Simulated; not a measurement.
# How long does r²SCAN take for GaAlN2H2?

GaAlN2H2 has 6 atoms, and is taken here as neutral and with spin multiplicity 3, which need not be its ground state. A run at the r²SCAN-D4/def2-SVP level (88 basis functions) took 2.0 s, on 2 threads of an Intel Xeon Platinum 8375C (Ice Lake). Every run below took under ten seconds.

Neighbour distances: Ga–N 2.14 Å, Al–N 1.89 Å, N–N 1.31 Å, Al–H 1.54 Å. Single points, run with an electronic-structure code. Settings: unrestricted. Each one ran with 2 threads of an Intel Xeon Platinum 8375C (Ice Lake).
- r²SCAN-D4 (def2-SVP, 88 functions; no search from other starts): 2.0 s; energy −2277.40707 hartree
- HF (STO-3G, 39 functions): 4.8 s; energy −2248.64686 hartree

No ratio is drawn from the two times, since the runs differ in settings. ⟨S²⟩ of the unrestricted determinant reaches 2.56, against 2.00 for a pure spin state.

The r²SCAN-D4/def2-SVP run was launched with `dft run input.yaml --threads 2 --pin off --max-ram 4350MiB --events-out events.jsonl --progress --plain --runs-dir runs`.

Each time is the wall time of a single run on a shared host, where other jobs can slow it. The program was a development build of December 2026, and later builds may differ in speed. Unless noted, its times include a search for a lower state from other starts. Results belong to these settings; their convergence is not shown here.
